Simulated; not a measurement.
C2H7BFNSi at 11 levels of theory: results, times and hardware

C2H7BFNSi (SMILES CBN=C(F)[SiH3]) has 13 atoms, and is taken here as neutral and with spin multiplicity 1. A run at the CCSD(T)/def2-TZVPP level (295 basis functions) took 13 min, on 4 threads of an Arm Neoverse V2.

Neighbour distances include: Si–C 1.90 Å, C–F 1.36 Å, C–N 1.23 Å, B–N 1.37 Å. Single points, computed with an electronic-structure code. Hardware for each run: 4 threads of an Arm Neoverse V2.

Method      Basis                       Energy (hartree)  Correlation energy (hartree)  HOMO–LUMO gap (eV)  Dipole (D)  Wall time  Notes
BLYP-D4     def2-TZVPP (295 functions)  −549.43438        –                             5.03                –           2.4 s
revPBE-D4   def2-TZVPP (295 functions)  −549.37721        –                             5.04                –           2.3 s
B97M-V      def2-TZVPP (295 functions)  −549.38364        –                             5.52                –           10 s
r²SCAN-D4   def2-TZVPP (295 functions)  −549.32777        –                             5.43                1.54        5.0 s      also forces
HSE06-D4    def2-TZVPP (295 functions)  −549.05908        –                             6.52                –           5.5 s
PBE0-D4     def2-TZVPP (295 functions)  −549.07959        –                             7.30                –           11 s
r²SCANh-D4  def2-TZVPP (295 functions)  −549.31241        –                             6.28                –           6.0 s
B2PLYP      def2-TZVPP (295 functions)  −549.17332        –                             –                   –           6.5 s      10 frozen orbitals
MP2         def2-QZVPP (565 functions)  −548.54294        −1.07601                      –                   –           32 s       10 frozen orbitals
RPA@PBE     def2-TZVPP (295 functions)  −549.03090        −1.66142                      –                   –           6.5 s      10 frozen orbitals
CCSD(T)     def2-TZVPP (295 functions)  −548.53819        −1.09185                      –                   –           13 min     10 frozen orbitals

On like hardware and at like settings, B2PLYP/def2-TZVPP took about 2.7 times as long as BLYP-D4/def2-TZVPP, RPA@PBE/def2-TZVPP about 2.7 times and CCSD(T)/def2-TZVPP about 330 times. No ratio to BLYP-D4/def2-TZVPP is drawn for r²SCAN-D4/def2-TZVPP or MP2/def2-QZVPP, since the runs differ in settings.

The CCSD(T)/def2-TZVPP run was launched with:
    dft run in.yaml --threads 4 --pin off --events-out ev --progress --plain --max-ram 10444MiB

Times are wall-clock times, each measured once on a shared host, where other jobs can slow it. The times of the program are those of a development build of December 2026. Unless noted, its times include a search for a lower state from other starts. The results hold for the settings shown, and need not be converged.
